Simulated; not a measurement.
How long does r²SCAN take for LuCuSb2?

The system is a crystal of composition LuCuSb2. A relaxation of cell and atoms at the r²SCAN level (8 atoms, 10×10×4 k mesh) needed 13 min, on 1 thread of an Arm Neoverse V1.

Starting cell: 8 atoms, space group P4/nmm, edges of 4.261, 4.261 and 9.732 Å, angles of 90°, 22.09 Å³ per atom. Relaxations of cell and atoms, computed with an electronic-structure code. Settings: a 10×10×4 k mesh; no spin polarisation.

Method  Basis        Relaxed volume (Å³/atom)  Gap (eV)  Wall time  Hardware
PBE     PAW, 420 eV  22.25                     none      6.0 min    1 thread, Intel Xeon Platinum 8259CL (Cascade Lake)
r²SCAN  PAW, 500 eV  21.97                     none      13 min     1 thread, Arm Neoverse V1

No ratio is drawn from the two times, since the runs differ in hardware and settings.

The r²SCAN run was launched with:
    dft run input.yaml --threads 1 --pin off --max-ram 2560MiB --backend cpu --events-out ev --progress --plain --runs-dir out

Each time is the wall time of a single run on a shared host, where other jobs can slow it. The program was a development build of December 2026, and later builds may differ in speed. Results belong to these settings; their convergence is not shown here.
